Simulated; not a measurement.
# What LDA and CCSD(T) cost for C2H5NO

C2H5NO (SMILES C1NCO1) has 9 atoms, and is taken here as neutral and with spin multiplicity 1. A run at the CCSD(T)/def2-TZVPP level (194 basis functions) finished in 40 s, on 2 threads of an Arm Neoverse N1.

Neighbour distances: C–O 1.43 Å, C–N 1.46 Å, N–H 1.01 Å, C–H 1.10 Å. Single points, computed with an electronic-structure code. Each run used 2 threads of an Arm Neoverse N1.

| Method | Basis | Energy (hartree) | Correlation energy (hartree) | HOMO–LUMO gap (eV) | Dipole (D) | Wall time | Notes |
| --- | --- | --- | --- | --- | --- | --- | --- |
| LDA | def2-TZVPP (194 functions) | −207.50437 | – | 5.25 | – | 1.9 s |  |
| revPBE-D4 | def2-TZVPP (194 functions) | −209.17823 | – | 5.40 | – | 3.2 s |  |
| B97M-V | def2-TZVPP (194 functions) | −209.18784 | – | 6.07 | – | 16 s |  |
| r²SCAN-D4 | def2-TZVPP (194 functions) | −209.10427 | – | 6.25 | 1.73 | 7.5 s | also forces |
| BHLYP-D4 | def2-TZVPP (194 functions) | −209.10503 | – | 9.81 | – | 4.1 s |  |
| HSE06-D4 | def2-TZVPP (194 functions) | −208.97805 | – | 6.96 | – | 4.5 s |  |
| PBE0-D4 | def2-TZVPP (194 functions) | −208.98908 | – | 7.74 | – | 4.4 s |  |
| B2PLYP | def2-TZVPP (194 functions) | −209.05567 | – | – | – | 8.0 s | 4 frozen orbitals |
| MP2 | def2-QZVPP (378 functions) | −208.82294 | −0.82929 | – | – | 32 s | 4 frozen orbitals |
| RPA@PBE | def2-TZVPP (194 functions) | −209.17662 | −1.23520 | – | – | 7.5 s | 4 frozen orbitals |
| CCSD(T) | def2-TZVPP (194 functions) | −208.81569 | −0.83180 | – | – | 40 s | 4 frozen orbitals |

On like hardware and at like settings, B2PLYP/def2-TZVPP took about 4.2 times as long as LDA/def2-TZVPP, RPA@PBE/def2-TZVPP about 4.0 times and CCSD(T)/def2-TZVPP about 21 times. No ratio to LDA/def2-TZVPP is drawn for r²SCAN-D4/def2-TZVPP or MP2/def2-QZVPP, since the runs differ in settings.

The CCSD(T)/def2-TZVPP run was launched with `dft run in.yaml --threads 2 --pin off --events-out ev --progress --plain --max-ram 4352MiB`.

Times are wall-clock times, each measured once on a shared host, where other jobs can slow it. The times of the program are those of a development build of December 2026. Unless noted, its times include a search for a lower state from other starts. Results belong to these settings; their convergence is not shown here.
